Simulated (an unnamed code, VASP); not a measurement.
# Timings for B4As3N: PBE, HSE06 and more

The system is a crystal of composition B4As3N. A run at the HSE06 level (8 atoms, 4×4×4 k mesh) took 82 s in the unnamed code, on 4 threads of an Arm Neoverse V2.

Cell: 8 atoms, space group I-42m, edges of 5.479 Å, angles of 131.3°, 131.3° and 71.4°, 11.37 Å³ per atom. Single points with forces, stress and bands on a path, computed with the unnamed code. Settings: no spin polarisation. Each run used 4 threads of an Arm Neoverse V2.

| Method | Basis | k mesh | Gap (eV) | Pressure (GPa) | Largest force (eV/Å) | Wall time |
| --- | --- | --- | --- | --- | --- | --- |
| PBE | PAW, 420 eV | 8×8×8 | 1.24 | 2.1 | 0.160 | 11 s |
| r²SCAN | PAW, 500 eV | 8×8×8 | 1.53 | 0.0 | 0.004 | 15 s |
| HSE06 | PAW, 420 eV | 4×4×4 | 2.03 | −2.0 | 0.163 | 82 s |
| PBE0 | PAW, 420 eV | 4×4×4 | 2.72 | −2.0 | 0.148 | 84 s |

No ratio to PBE is drawn for r²SCAN, HSE06 or PBE0, since the runs differ in settings.

Starting cell: 8 atoms, space group I-42m, edges of 5.501 Å, angles of 131.2°, 131.2° and 71.4°, 11.52 Å³ per atom. Relaxation of cell and atoms, computed with VASP 6.6.1. Settings: plane waves to 600 eV with PAW (As, B, N); an 8×8×8 k mesh; no spin polarisation; r²SCAN. Result: relaxed volume 11.40 Å³/atom, gap 1.52 eV.

The HSE06 run was launched with `dft run input.yaml --threads 4 --pin off --max-ram 6451MiB --backend cpu --events-out ev --progress --plain --runs-dir out`.

Each time is the wall time of a single run on a shared host, where other jobs can slow it. The times of the unnamed code are those of a development build of December 2026. Gaps are read on the k mesh, which can miss the band edges. The results hold for the settings shown, and need not be converged.
